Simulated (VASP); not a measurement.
# Ga7Al9P16 at 2 levels of theory: results, times and hardware

The system is a periodic cell of composition Ga7Al9P16. A run at the HSE06 level (64 atoms, 1×1×1 k mesh) finished in 5.8 min in VASP, on one NVIDIA H100 GPU and 1 MPI rank on an Intel Xeon Platinum 8481C (Sapphire Rapids).

Cell: 64 atoms, space group P1, edges of 10.915 Å, angles of 90°, 20.32 Å³ per atom. Single points with forces, stress and fields on a grid, computed with VASP 6.6.1. Settings: plane waves to 520 eV with PAW (Al, Ga_d, P); no spin polarisation.

| Method | k mesh | Gap (eV) | Pressure (GPa) | Largest force (eV/Å) | Wall time | Hardware | Notes |
| --- | --- | --- | --- | --- | --- | --- | --- |
| PBEsol | 1×1×1 shifted | 1.97 | 0.0 | 0.048 | 78 min | 1 MPI rank, virtual AMD Turin | symmetry off |
| HSE06 | 1×1×1 | 2.28 | 0.9 | 0.096 | 5.8 min | 1 × NVIDIA H100 + 1 MPI rank, Intel Xeon Platinum 8481C (Sapphire Rapids) | PRECFOCK = Fast |

No ratio is drawn from the two times, since the runs differ in hardware and settings. The time of HSE06 includes a first step with PBE, which took 73 s. A busy host probably lengthened the run of PBEsol.

Each step of the HSE06 run was launched with `mpirun -np 1 vasp_gam > vasp.out`.

Times are wall-clock times, each measured once on a host shared with other jobs, which makes it rough. Gaps are read on the k mesh, which can miss the band edges. Results belong to these settings; their convergence is not shown here.
